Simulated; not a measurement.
# C2H4F3InO: results and run times by method

C2H4F3InO (SMILES OC(F)[CH2][In]([F])[F]) has 11 atoms, and is taken here as neutral and with spin multiplicity 1. A run at the r²SCAN-D4/def2-SVP level (130 basis functions) needed 3.9 s, on 2 threads of an Arm Neoverse V1. Every run below took under ten seconds.

Neighbour distances include: In–F 1.98 Å, In–C 2.23 Å, C–F 1.38 Å, C–O 1.38 Å. Single points, computed with an electronic-structure code. Each one ran with 2 threads of an Arm Neoverse V1.

| Method | Basis | Energy (hartree) | HOMO–LUMO gap (eV) | Wall time | Notes |
| --- | --- | --- | --- | --- | --- |
| r²SCAN-D4 | def2-SVP (130 functions) | −643.06763 | 4.86 | 3.9 s | no search from other starts; core potential |
| HF | STO-3G (61 functions) | −6127.98310 | – | 0.74 s |  |

No ratio is drawn from the two times, since the runs differ in settings.

The r²SCAN-D4/def2-SVP run was launched with `dft run input.yaml --threads 2 --pin off --max-ram 6090MiB --events-out events.jsonl --progress --plain --runs-dir runs`.

Times are wall-clock times, each measured once on a shared host, where other jobs can slow it. The times of the program are those of a development build of December 2026. Unless noted, its times include a search for a lower state from other starts. The results hold for the settings shown, and need not be converged.
